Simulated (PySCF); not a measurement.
# How long does PBE0 take for C6H4FO?

C6H4FO (SMILES [O-]c1ccc(F)cc1) has 12 atoms, and is taken here with a charge of −1 and with spin multiplicity 1. An NMR calculation at the PBE0/pcSseg-1 level (156 basis functions) took 20 s in PySCF, on 1 thread of an Arm Neoverse V2.

Neighbour distances: C–F 1.39 Å, C–O 1.26 Å, C–C 1.37 to 1.43 Å, C–H 1.08 Å. NMR calculations, run with PySCF 2.14.0 (with in-house routines). Settings: density fitting. Each one ran with 1 thread of an Arm Neoverse V2.

| Method | Basis | Mean C shielding (ppm) | Mean H shielding (ppm) | HOMO–LUMO gap (eV) | Wall time | Notes |
| --- | --- | --- | --- | --- | --- | --- |
| HCTH407 | STO-3G (44 functions) | 131.7 | 28.21 | 2.32 | 5.5 s |  |
| PBE0 | pcSseg-1 (156 functions) | 52.8 | 25.66 | 4.77 | 20 s | also field gradients, a triplet excitation and fields on a grid |

No ratio is drawn from the two times, since the runs differ in settings.

Times are wall-clock times, each measured once on a host shared with other jobs, which makes it rough. Results belong to these settings; their convergence is not shown here.
